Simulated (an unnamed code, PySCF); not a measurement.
# C4H9OP: results and run times by method

C4H9OP (SMILES CCP1(=O)CC1) has 15 atoms, and is taken here as neutral and with spin multiplicity 1.

Neighbour distances: P–O 1.47 Å, C–P 1.81 to 1.84 Å, C–C 1.52 to 1.56 Å, C–H 1.08 to 1.09 Å. Single points, computed with the unnamed code. Each run used 4 threads of an Arm Neoverse V1.

| Method | Basis | Energy (hartree) | Wall time | Notes |
| --- | --- | --- | --- | --- |
| r²SCAN-D4 | def2-SVP (133 functions) | −573.95600 | 1.6 s | no search from other starts |
| HF | STO-3G (43 functions) | −565.46410 | 0.16 s |  |

No cost ratio is given, since the runs differ in settings.

Another geometry was used too. Neighbour distances: P–O 1.47 Å, C–P 1.81 to 1.83 Å, C–C 1.52 to 1.56 Å, C–H 1.08 to 1.09 Å. NMR calculation with field gradients and fields on a grid, computed with PySCF 2.14.0 (with in-house routines). Settings: pcSseg-1 (154 functions); density fitting; PBE0. Result: mean C shielding 171.6 ppm, mean H shielding 30.31 ppm, HOMO–LUMO gap 7.88 eV.

The r²SCAN-D4/def2-SVP run was launched with `dft run input.yaml --threads 4 --pin off --max-ram 7830MiB --events-out events.jsonl --progress --plain --runs-dir runs`.

Times are wall-clock times, each measured once on a shared host, where other jobs can slow it. The unnamed code was a development build of December 2026, and later builds may differ in speed. Unless noted, its times include a search for a lower state from other starts. The results hold for the settings shown, and need not be converged.
